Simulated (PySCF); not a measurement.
# C2H7BN2: results and run times by method

C2H7BN2 has 12 atoms, and is taken here as neutral and with spin multiplicity 1. An NMR calculation at the PBE0/pcSseg-1 level (120 basis functions) finished in 16 s in PySCF, on 1 thread of an Arm Neoverse N1. Every run below took under a minute.

Neighbour distances include: C–C 1.31 Å, B–N 1.43 Å, B–C 1.63 Å, N–H 1.03 to 1.14 Å. No bond of normal length joins C2H3BN, NH3 and H, which come within 1.31 Å. TDDFT calculation with polarisability, computed with PySCF 2.14.0 (with in-house routines). Settings: def2-SVPD (156 functions); density fitting. CAM-B3LYP (5 singlets and 2 triplets) took 26 s on 1 thread of an Arm Neoverse N1. Result: lowest singlet excitation 4.70 eV, HOMO–LUMO gap 8.76 eV.

The geometry is the same as above. NMR calculation with field gradients, computed with PySCF 2.14.0 (with in-house routines). Settings: pcSseg-1 (120 functions); density fitting. PBE0 took 16 s on 1 thread of an Arm Neoverse N1. Result: mean C shielding 62.4 ppm, mean H shielding 24.74 ppm, HOMO–LUMO gap 6.33 eV.

Each time is the wall time of a single run on a host shared with other jobs, which makes it rough. Results belong to these settings; their convergence is not shown here.
